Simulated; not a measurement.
# K8Ta8O24F: results and run times by method

The system is a supercell of composition K8Ta8O24F. A relaxation of the atoms at the HSE06 level (41 atoms, 1×1×1 shifted k mesh) needed 52 s, on one NVIDIA GB200 GPU and 8 threads of an Arm Neoverse V2.

Starting cell: 41 atoms, edges of 7.971 Å, angles of 90°, 12.35 Å³ per atom. Relaxation of the atoms, run with an electronic-structure code. Further output: populations and analysis of states. Settings: plane waves to 420 eV with PAW; a 1×1×1 shifted k mesh; spin-polarised; symmetry off. HSE06 took 52 s on one NVIDIA GB200 GPU and 8 threads of an Arm Neoverse V2. Result: gap 3.12 eV, net moment 1.00 μB.

At one k point in this cell, the results of HSE06 may be off.

Starting cell: 41 atoms, edges of 7.971 Å, angles of 90°, 12.35 Å³ per atom. Its atoms' positions may differ from those above. Relaxation of the atoms, computed with an electronic-structure code. Further output: populations. Settings: plane waves to 420 eV with PAW; a 1×1×1 shifted k mesh; spin-polarised; symmetry off. PBEsol took 13 s on one NVIDIA GB200 GPU and 8 threads of an Arm Neoverse V2. Result: gap 0.69 eV, net moment 1.00 μB.

The HSE06 run was launched with `dft run in.yaml --threads 8 --pin off --max-ram 118750MiB --runs-dir r --events-out ev --progress --plain --backend cuda --devices 0, --max-vram 170GiB`.

Times are wall-clock times, each measured once on a shared host, where other jobs can slow it. Other jobs may have used the GPU too. The times of the program are those of a development build of December 2026. With spin, its times can include a search for a lower state. Gaps lie between the cell's highest filled and lowest empty level on the k mesh. The 1×1×1 mesh is coarse, and a denser one would cost more. The results hold for the settings shown, and need not be converged.
